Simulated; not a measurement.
# The cost of calculations on C3H5LiZn

C3H5LiZn has 10 atoms, and is taken here as neutral and with spin multiplicity 1. A run at the r²SCAN-D4/def2-SVP level (107 basis functions) took 2.8 s, on 2 threads of an Arm Neoverse V1. Every run below took under ten seconds.

Neighbour distances: Zn–C 2.30 Å, C–C 1.38 to 1.45 Å, Li–C 2.02 to 2.32 Å, C–H 1.08 to 1.09 Å. Single points, computed with an electronic-structure code. Each run used 2 threads of an Arm Neoverse V1.

| Method | Basis | Energy (hartree) | Wall time | Notes |
| --- | --- | --- | --- | --- |
| r²SCAN-D4 | def2-SVP (107 functions) | −1903.74500 | 2.8 s | no search from other starts |
| HF | STO-3G (43 functions) | −1879.56646 | 1.6 s |  |

No cost ratio is given, since the runs differ in settings.

The r²SCAN-D4/def2-SVP run was launched with `dft run input.yaml --threads 2 --pin off --max-ram 4350MiB --events-out events.jsonl --progress --plain --runs-dir runs`.

Each time is the wall time of a single run on a host shared with other jobs, which makes it rough. The times of the program are those of a development build of December 2026. Unless noted, its times include a search for a lower state from other starts. The results hold for the settings shown, and need not be converged.
